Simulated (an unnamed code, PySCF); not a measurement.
# C6H7NO2 at 4 levels of theory: results, times and hardware

C6H7NO2 (SMILES CC(=O)CC(=O)CC#N) has 16 atoms, and is taken here as neutral and with spin multiplicity 1. A run at the CCSD(T)/def2-SVP level (161 basis functions) took 2.6 min in the unnamed code, on 2 threads of an Arm Neoverse V1.

Neighbour distances: C–O 1.21 Å, C–N 1.16 Å, C–C 1.45 to 1.54 Å, C–H 1.10 to 1.11 Å. Single points, run with the unnamed code. Each run used 2 threads of an Arm Neoverse V1.
- MP2 (def2-TZVPP, 377 functions; 9 frozen orbitals): 30 s; energy −437.22836 hartree, correlation energy −1.60815 hartree
- CCSD(T) (def2-SVP, 161 functions; 9 frozen orbitals): 2.6 min; energy −436.52897 hartree, correlation energy −1.41288 hartree

No ratio is drawn from the two times, since the runs differ in settings.

Another geometry was used too. Neighbour distances: C–O 1.20 Å, C–N 1.14 Å, C–C 1.44 to 1.53 Å, C–H 1.09 to 1.10 Å. NMR calculation, computed with PySCF 2.14.0 (with in-house routines). Settings: pcSseg-1 (188 functions); density fitting; continuum solvent, chloroform; PBE0. Result: mean C shielding 76.5 ppm, mean H shielding 28.37 ppm, HOMO–LUMO gap 6.18 eV.

Neighbour distances: C–O 1.20 Å, C–N 1.14 Å, C–C 1.44 to 1.53 Å, C–H 1.09 to 1.10 Å. Single point, computed with the unnamed code. Settings: def2-SVP (161 functions); no search from other starts. r²SCAN-D4 took 5.4 s on 2 threads of an Arm Neoverse V1. Result: energy −437.45708 hartree, HOMO–LUMO gap 4.14 eV.

The CCSD(T)/def2-SVP run was launched with `dft run input.yaml --threads 2 --pin off --max-ram 5220MiB --events-out events.jsonl --progress --plain --runs-dir runs`.

Times are wall-clock times, each measured once on a host shared with other jobs, which makes it rough. The unnamed code was a development build of December 2026, and later builds may differ in speed. Unless noted, its times include a search for a lower state from other starts. Results belong to these settings; their convergence is not shown here.
